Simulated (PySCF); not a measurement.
# Timings for C3H7O3S: B97-2 and PBE0

C3H7O3S (SMILES O=S1(=[OH+])CCCO1) has 14 atoms, and is taken here with a charge of +1 and with spin multiplicity 1. A run at the PBE0-D3(BJ)/def2-TZVP level (265 basis functions) took 15 s in PySCF, on 1 thread of an Arm Neoverse V2.

Neighbour distances include: S–O 1.43 to 1.57 Å, C–S 1.78 Å, C–O 1.47 Å, C–C 1.52 to 1.53 Å. Single points, run with PySCF 2.14.0 (with in-house routines). Settings: def2-TZVP (265 functions); density fitting. Each one ran with 1 thread of an Arm Neoverse V2.
- B97-2: 14 s; energy −742.15474 hartree, HOMO–LUMO gap 9.22 eV
- PBE0-D3(BJ): 15 s; energy −741.74468 hartree, HOMO–LUMO gap 9.56 eV

Each time is the wall time of a single run on a shared host, where other jobs can slow it. The results hold for the settings shown, and need not be converged.
